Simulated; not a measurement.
# How long does CCSD(T) take for C4H10OSi?

C4H10OSi (SMILES C[SiH](C)CC=O) has 16 atoms, and is taken here as neutral and with spin multiplicity 1. A run at the CCSD(T)/def2-SVP level (138 basis functions) took 26 s, on 2 threads of an Intel Xeon Platinum 8375C (Ice Lake). Every run below took under a minute.

Neighbour distances include: Si–C 1.87 to 1.92 Å, C–O 1.21 Å, C–C 1.49 Å, Si–H 1.50 Å. Single points, run with an electronic-structure code. Each one ran with 2 threads of an Intel Xeon Platinum 8375C (Ice Lake).

| Method | Basis | Energy (hartree) | Correlation energy (hartree) | Wall time | Notes |
| --- | --- | --- | --- | --- | --- |
| MP2 | def2-TZVPP (337 functions) | −522.25611 | −1.04385 | 14 s | 10 frozen orbitals |
| CCSD(T) | def2-SVP (138 functions) | −521.78332 | −0.94090 | 26 s | 10 frozen orbitals |

No ratio is drawn from the two times, since the runs differ in settings.

Another geometry was used too. Neighbour distances include: Si–C 1.90 to 1.94 Å, C–O 1.20 Å, C–C 1.47 Å, Si–H 1.47 Å. Single point, run with an electronic-structure code. Settings: def2-SVP (138 functions); no search from other starts. r²SCAN-D4 took 2.2 s on 2 threads of an Intel Xeon Platinum 8375C (Ice Lake). Result: energy −522.74896 hartree, HOMO–LUMO gap 4.47 eV.

The CCSD(T)/def2-SVP run was launched with `dft run input.yaml --threads 2 --pin off --max-ram 5220MiB --events-out events.jsonl --progress --plain --runs-dir runs`.

Each time is the wall time of a single run on a shared host, where other jobs can slow it. The times of the program are those of a development build of December 2026. Unless noted, its times include a search for a lower state from other starts. The results hold for the settings shown, and need not be converged.
